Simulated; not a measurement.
MgCdTe2 at 4 levels of theory: results, times and hardware

The system is a crystal of composition MgCdTe2. A run at the HSE06 level (8 atoms, 4×2×2 k mesh) finished in 2.6 min, on 4 threads of an Arm Neoverse V2. Every run below took under five minutes.

Cell: 8 atoms, space group Pmc2_1, edges of 4.610, 7.957 and 7.533 Å, angles of 90°, 34.54 Å³ per atom. Single points with forces, stress and bands on a path, computed with an electronic-structure code. Settings: no spin polarisation. Each run used 4 threads of an Arm Neoverse V2.

Method  Basis        k mesh  Gap (eV)  Pressure (GPa)  Largest force (eV/Å)  Wall time  Notes
PBE     PAW, 420 eV  6×4×4   1.51      0.9             0.030                 38 s
r²SCAN  PAW, 500 eV  6×4×4   2.06      0.0             0.003                 36 s
HSE06   PAW, 420 eV  4×2×2   2.36      0.0             0.008                 2.6 min    also fields on a grid
PBE0    PAW, 420 eV  4×2×2   3.01      0.0             0.016                 2.8 min

No ratio to PBE is drawn for r²SCAN, HSE06 or PBE0, since the runs differ in settings.

Starting cell: 8 atoms, space group Pmc2_1, edges of 4.647, 8.021 and 7.590 Å, angles of 90°, 35.37 Å³ per atom. Relaxation of cell and atoms, run with an electronic-structure code. Further output: fields on a grid. Settings: plane waves to 500 eV with PAW; a 6×4×4 k mesh; no spin polarisation. r²SCAN took 2.2 min on 4 threads of an Arm Neoverse V2. Result: relaxed volume 34.54 Å³/atom, gap 2.06 eV.

The HSE06 run was launched with:
    dft run input.yaml --threads 4 --pin off --max-ram 5529MiB --backend cpu --events-out ev --progress --plain --runs-dir out

Times are wall-clock times, each measured once on a shared host, where other jobs can slow it. The program was a development build of December 2026, and later builds may differ in speed. Gaps are read on the k mesh, which can miss the band edges. Results belong to these settings; their convergence is not shown here.
